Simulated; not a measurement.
# The cost of calculations on CH3GaInSi

CH3GaInSi has 7 atoms, and is taken here with a charge of +1 and with spin multiplicity 1. A run at the r²SCAN-D4/def2-SVP level (105 basis functions) needed 2.4 s, on 2 threads of an Intel Xeon Platinum 8259CL (Cascade Lake). Every run below took under ten seconds.

Neighbour distances: Si–C 1.79 Å, C–H 1.09 Å. No bond of normal length joins CH2Si, Ga, In and H, which come within 2.30 Å. Single points, computed with an electronic-structure code. Each one ran with 2 threads of an Intel Xeon Platinum 8259CL (Cascade Lake).

| Method | Basis | Energy (hartree) | HOMO–LUMO gap (eV) | Wall time | Notes |
| --- | --- | --- | --- | --- | --- |
| r²SCAN-D4 | def2-SVP (105 functions) | −2443.71733 | 2.04 | 2.4 s | no search from other starts; core potential |
| HF | STO-3G (62 functions) | −7908.11010 | – | 7.2 s |  |

No cost ratio is given, since the runs differ in settings.

The r²SCAN-D4/def2-SVP run was launched with `dft run input.yaml --threads 2 --pin off --max-ram 4350MiB --events-out events.jsonl --progress --plain --runs-dir runs`.

Times are wall-clock times, each measured once on a shared host, where other jobs can slow it. The program was a development build of December 2026, and later builds may differ in speed. Unless noted, its times include a search for a lower state from other starts. The results hold for the settings shown, and need not be converged.
